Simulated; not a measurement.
# How long does CCSD(T) take for CH2OSi2?

CH2OSi2 (SMILES [O-][Si]#C[SiH2]) has 6 atoms, and is taken here with a charge of −1 and with spin multiplicity 2. A run at the CCSD(T)/def2-SVPD level (107 basis functions) finished in 17 s, on 2 threads of an Intel Xeon 6975P-C (Granite Rapids).

Neighbour distances: Si–O 1.58 Å, Si–C 1.69 to 1.75 Å, Si–H 1.50 to 1.51 Å. Single points, run with an electronic-structure code. Settings: unrestricted. Each one ran with 2 threads of an Intel Xeon 6975P-C (Granite Rapids).
- PBE0 (def2-TZVPD, 181 functions; also forces): 5.1 s; energy −693.16560 hartree
- MP2 (def2-TZVPPD, 207 functions; 12 frozen orbitals): 9.6 s; energy −692.36693 hartree, correlation energy −0.61243 hartree
- CCSD(T) (def2-SVPD, 107 functions; 12 frozen orbitals): 17 s; energy −691.99360 hartree, correlation energy −0.57822 hartree

No ratio to PBE0/def2-TZVPD is drawn for MP2/def2-TZVPPD or CCSD(T)/def2-SVPD, since the runs differ in settings. ⟨S²⟩ of the unrestricted determinant reaches 1.13, against 0.75 for a pure spin state. The T1 diagnostic reaches 0.051, so coupled cluster is less dependable here than usual.

Another geometry was used too. Neighbour distances: Si–O 1.53 Å, Si–C 1.73 to 1.81 Å, Si–H 1.50 to 1.51 Å. Single point, computed with an electronic-structure code. Settings: def2-SVPD (107 functions); unrestricted; no search from other starts. r²SCAN-D4 took 1.9 s on 2 threads of an Intel Xeon 6975P-C (Granite Rapids). Result: energy −693.09257 hartree.

The highest filled level lies above zero in at least one run, where the extra charge is then held only by the finite basis.

The CCSD(T)/def2-SVPD run was launched with `dft run input.yaml --threads 2 --pin off --max-ram 4350MiB --events-out events.jsonl --progress --plain --runs-dir runs`.

Times are wall-clock times, each measured once on a shared host, where other jobs can slow it. The program was a development build of December 2026, and later builds may differ in speed. Unless noted, its times include a search for a lower state from other starts. The results hold for the settings shown, and need not be converged.
